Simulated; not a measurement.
# How long does PBE0 take for C10H10O2Ru?

C10H10O2Ru has 23 atoms, and is taken here with a charge of +1 and with spin multiplicity 2. A run at the PBE0-D4/def2-SVP level (249 basis functions) took 43 s, on 4 threads of an Arm Neoverse V2. Every run below took under a minute.

Neighbour distances: Ru–C 1.85 to 2.31 Å, C–O 1.17 Å, C–C 1.35 to 1.50 Å, C–H 1.10 to 1.11 Å. Single points, run with an electronic-structure code. Settings: def2-SVP (249 functions); unrestricted; no search from other starts; core potential. Each one ran with 4 threads of an Arm Neoverse V2.
- PBE-D4 (started from an earlier run): 15 s; energy −631.23212 hartree
- r²SCAN-D4 (started from an earlier run): 35 s; energy −631.56406 hartree
- PBE0-D4: 43 s; energy −631.18799 hartree

No ratio to PBE-D4 is drawn for r²SCAN-D4 or PBE0-D4, because of different settings or a start from an earlier run.

The PBE0-D4 run was launched with `dft run in.yaml --threads 4 --pin off --events-out ev --progress --plain --max-ram 6963MiB`.

Times are wall-clock times, each measured once on a shared host, where other jobs can slow it. The times of the program are those of a development build of December 2026. Results belong to these settings; their convergence is not shown here.
